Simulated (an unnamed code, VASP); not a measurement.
# Si63: results and run times by method

The system is a supercell of composition Si63 with a charge of +2 per cell. A run at the HSE06 level (63 atoms, 1×1×1 k mesh) finished in VASP.

Cell: 63 atoms, edges of 10.866 Å, angles of 90°, 20.36 Å³ per atom. Single points with forces and populations, computed with the unnamed code. Settings: no spin polarisation. Hardware for each run: one NVIDIA H100 GPU and 2 threads of an AMD EPYC 7R13 (Zen 3).
- PBE (plane waves to 420 eV with PAW; 1×1×1 shifted mesh; symmetry off; also analysis of states): 12 s; gap 0.42 eV, largest force 0.030 eV/Å
- PBEsol (plane waves to 420 eV with PAW; 2×2×2 shifted mesh): 8.1 s; gap 0.26 eV, largest force 0.287 eV/Å
- r²SCAN (plane waves to 500 eV with PAW; 1×1×1 shifted mesh; symmetry off; also analysis of states): 14 s; gap 0.55 eV, largest force 0.111 eV/Å

No ratio to PBE is drawn for r²SCAN, since the runs differ in settings.

Cell: 63 atoms, edges of 10.866 Å, angles of 90°, 20.36 Å³ per atom. Its atoms' positions may differ from those above. Single points with forces and stress, computed with VASP 6.6.1. Settings: a 1×1×1 k mesh; no spin polarisation.
- PBEsol (plane waves to 520 eV with PAW (Si)): largest force 0.023 eV/Å
- HSE06 (plane waves to 400 eV with PAW (Si); PRECFOCK = Fast): largest force 0.215 eV/Å

HSE06 includes a first step with PBE.

Each step of the HSE06 run was launched with `mpirun -np 1 vasp_gam > vasp.out`.

Each time is the wall time of a single run on a host shared with other jobs, which makes it rough. Other jobs may have used the GPU too. The unnamed code was a development build of December 2026, and later builds may differ in speed. Gaps lie between the cell's highest filled and lowest empty level on the k mesh. The results hold for the settings shown, and need not be converged.
